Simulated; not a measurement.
# Timings for CH2ClNOSi: BLYP, CCSD(T) and more

CH2ClNOSi (SMILES O[Si]1(Cl)C=N1) has 7 atoms, and is taken here as neutral and with spin multiplicity 1. A run at the CCSD(T)/def2-TZVPP level (205 basis functions) finished in 58 s, on 2 threads of an Intel Xeon Platinum 8488C (Sapphire Rapids). Every run below took under a minute.

Neighbour distances include: Si–Cl 2.01 Å, Si–O 1.62 Å, Si–N 1.74 Å, Si–C 1.75 Å. Single points, computed with an electronic-structure code. Each one ran with 2 threads of an Intel Xeon Platinum 8488C (Sapphire Rapids).

| Method | Basis | Energy (hartree) | Correlation energy (hartree) | HOMO–LUMO gap (eV) | Dipole (D) | Wall time | Notes |
| --- | --- | --- | --- | --- | --- | --- | --- |
| BLYP-D4 | def2-TZVPP (205 functions) | −919.09210 | – | 3.22 | – | 2.0 s |  |
| revPBE-D4 | def2-TZVPP (205 functions) | −918.94166 | – | 3.21 | – | 1.9 s |  |
| B97M-V | def2-TZVPP (205 functions) | −918.89935 | – | 3.85 | – | 6.5 s |  |
| r²SCAN-D4 | def2-TZVPP (205 functions) | −918.97880 | – | 3.61 | 2.24 | 3.6 s | also forces |
| BHLYP-D4 | def2-TZVPP (205 functions) | −919.03522 | – | 8.18 | – | 2.9 s |  |
| HSE06-D4 | def2-TZVPP (205 functions) | −918.64101 | – | 4.86 | – | 3.0 s |  |
| PBE0-D4 | def2-TZVPP (205 functions) | −918.66330 | – | 5.66 | – | 2.7 s |  |
| PBE-QIDH | def2-TZVPP (205 functions) | −918.46504 | – | – | – | 5.5 s | 13 frozen orbitals |
| MP2 | def2-QZVPP (371 functions) | −917.90547 | −0.95261 | – | – | 16 s | 13 frozen orbitals |
| RPA@PBE | def2-TZVPP (205 functions) | −918.25032 | −1.38676 | – | – | 4.1 s | 13 frozen orbitals |
| CCSD(T) | def2-TZVPP (205 functions) | −917.87100 | −0.94811 | – | – | 58 s | 13 frozen orbitals |

On like hardware and at like settings, PBE-QIDH/def2-TZVPP took about 2.8 times as long as BLYP-D4/def2-TZVPP, RPA@PBE/def2-TZVPP about 2.1 times and CCSD(T)/def2-TZVPP about 30 times. No ratio to BLYP-D4/def2-TZVPP is drawn for r²SCAN-D4/def2-TZVPP or MP2/def2-QZVPP, since the runs differ in settings.

The CCSD(T)/def2-TZVPP run was launched with `dft run in.yaml --threads 2 --pin off --events-out ev --progress --plain --max-ram 4352MiB`.

Each time is the wall time of a single run on a host shared with other jobs, which makes it rough. The program was a development build of December 2026, and later builds may differ in speed. Unless noted, its times include a search for a lower state from other starts. The results hold for the settings shown, and need not be converged.
